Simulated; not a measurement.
# Timings for W15C16: LDA, r²SCAN and more

The system is a supercell of composition W15C16. A run at the r²SCAN level (31 atoms, 2×2×3 k mesh) needed 18 s, on 8 threads of an Intel Xeon Platinum 8124M (Skylake/Cascade Lake). Every run below took under a minute.

Cell: 31 atoms, edges of 8.158, 8.158 and 5.844 Å, angles of 69°, 69° and 76.7°, 10.86 Å³ per atom. Single points with forces, computed with an electronic-structure code. Settings: a 2×2×3 k mesh; no spin polarisation. Each run used 8 threads of an Intel Xeon Platinum 8124M (Skylake/Cascade Lake).

| Method | Basis | Gap (eV) | Largest force (eV/Å) | Wall time |
| --- | --- | --- | --- | --- |
| LDA | PAW (an earlier set), 420 eV | none | 0.227 | 7.2 s |
| PBEsol | PAW (an earlier set), 420 eV | none | 0.104 | 6.7 s |
| r²SCAN | PAW (an earlier set), 500 eV | none | 0.284 | 18 s |

No ratio to LDA is drawn for r²SCAN, since the runs differ in settings.

The r²SCAN run was launched with `dft run input.yaml --threads 8 --pin off --max-ram 18841MiB --backend cpu --events-out ev --progress --plain --runs-dir out`.

Times are wall-clock times, each measured once on a host shared with other jobs, which makes it rough. The times of the program are those of a development build of December 2026. Results belong to these settings; their convergence is not shown here.
